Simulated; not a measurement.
# How long does r²SCAN take for GeSiAsH5?

GeSiAsH5 (SMILES [SiH3][Ge][AsH2]) has 8 atoms, and is taken here as neutral and with spin multiplicity 1. A run at the r²SCAN-D4/def2-SVP level (107 basis functions) finished in 1.0 s, on 2 threads of an Intel Xeon 6975P-C (Granite Rapids). Every run below took under ten seconds.

Neighbour distances: Ge–As 2.52 Å, Ge–Si 2.43 Å, As–H 1.50 Å, Si–H 1.47 Å. Single points, computed with an electronic-structure code. Each one ran with 2 threads of an Intel Xeon 6975P-C (Granite Rapids).

| Method | Basis | Energy (hartree) | HOMO–LUMO gap (eV) | Wall time | Notes |
| --- | --- | --- | --- | --- | --- |
| r²SCAN-D4 | def2-SVP (107 functions) | −4604.66997 | 1.52 | 1.0 s | no search from other starts |
| HF | STO-3G (50 functions) | −4549.51038 | – | 0.20 s |  |

No cost ratio is given, since the runs differ in settings.

The r²SCAN-D4/def2-SVP run was launched with `dft run input.yaml --threads 2 --pin off --max-ram 4350MiB --events-out events.jsonl --progress --plain --runs-dir runs`.

Each time is the wall time of a single run on a shared host, where other jobs can slow it. The program was a development build of December 2026, and later builds may differ in speed. Unless noted, its times include a search for a lower state from other starts. Results belong to these settings; their convergence is not shown here.
